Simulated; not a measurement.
# How long does HSE06 take for Ga62SnO96?

The system is a supercell of composition Ga62SnO96 with a charge of −2 per cell. A run at the HSE06 level (159 atoms, 1×1×1 k mesh) took 30 s, on one NVIDIA H100 GPU and 4 threads of an AMD EPYC 7R13 (Zen 3). Every run below took under a minute.

Cell: 159 atoms, edges of 12.456, 12.333 and 11.754 Å, angles of 90°, 103.7° and 90°, 11.03 Å³ per atom. Single points with forces, run with an electronic-structure code. Settings: no spin polarisation. Each one ran with one NVIDIA H100 GPU and 4 threads of an AMD EPYC 7R13 (Zen 3).

| Method | Basis | k mesh | Gap (eV) | Largest force (eV/Å) | Wall time |
| --- | --- | --- | --- | --- | --- |
| PBE | PAW (an earlier set), 420 eV | 1×1×1 shifted | 2.17 | 0.029 | 5.2 s |
| r²SCAN | PAW (an earlier set), 500 eV | 1×1×1 | 1.94 | 0.505 | 4.4 s |
| HSE06 | PAW (an earlier set), 420 eV | 1×1×1 | 3.07 | 0.664 | 30 s |

No ratio to PBE is drawn for r²SCAN or HSE06, since the runs differ in settings.

Each time is the wall time of a single run on a shared host, where other jobs can slow it. Other jobs may have used the GPU too. The program was a development build of December 2026, and later builds may differ in speed. Gaps lie between the cell's highest filled and lowest empty level on the k mesh. Results belong to these settings; their convergence is not shown here.
